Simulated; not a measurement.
AlHBr at 14 levels of theory: results, times and hardware

AlHBr (SMILES [AlH][Br]) has 3 atoms, and is taken here as neutral and with spin multiplicity 4, which need not be its ground state. A run at the full CI/STO-3G level (28 basis functions) took 2.5 s, on 1 thread of an Arm Neoverse V1. Every run below took under a minute.

Neighbour distances: Al–Br 2.28 Å, Al–H 1.60 Å. Single points, computed with an electronic-structure code. Settings: STO-3G (28 functions); unrestricted. Each run used 1 thread of an Arm Neoverse V1.

Method    Energy (hartree)  Correlation energy (hartree)  Wall time  Notes
PBE       −2785.24102       –                             5.1 s
SVWN5     −2780.97539       –                             2.6 s
r²SCAN    −2785.89758       –                             16 s
HF        −2784.00586       –                             0.62 s
B3LYP     −2785.82045       –                             4.2 s
HSE06     −2785.49339       –                             5.1 s
ωB97M-V   −2785.92864       –                             32 s
B2PLYP    −2785.36757       –                             3.3 s      14 frozen orbitals
MP2       −2784.02093       −0.01507                      0.84 s     14 frozen orbitals
RPA@PBE   −2784.08348       −0.09618                      8.4 s      14 frozen orbitals
CCSD(T)   −2784.03478       −0.02892                      1.1 s      14 frozen orbitals
CCSDT     −2784.03556       −0.02970                      1.9 s      14 frozen orbitals
CCSDT(Q)  −2784.03557       −0.02971                      2.4 s      14 frozen orbitals
full CI   −2784.03556       –                             2.5 s      14 frozen orbitals

No ratio to PBE is drawn for the higher levels, because of different settings or searches for a lower state. CCSDT(Q) lies 0.79 millihartree below CCSD(T). The T1 diagnostic reaches 0.078, so coupled cluster is less dependable here than usual.

The full CI run was launched with:
    dft run molecule.yaml --threads 1 --pin off --max-ram 2610MiB --events-out events.jsonl --progress --plain --runs-dir runs

Each time is the wall time of a single run on a shared host, where other jobs can slow it. The times of the program are those of a development build of December 2026. Unless noted, its times include a search for a lower state from other starts. The results hold for the settings shown, and need not be converged.
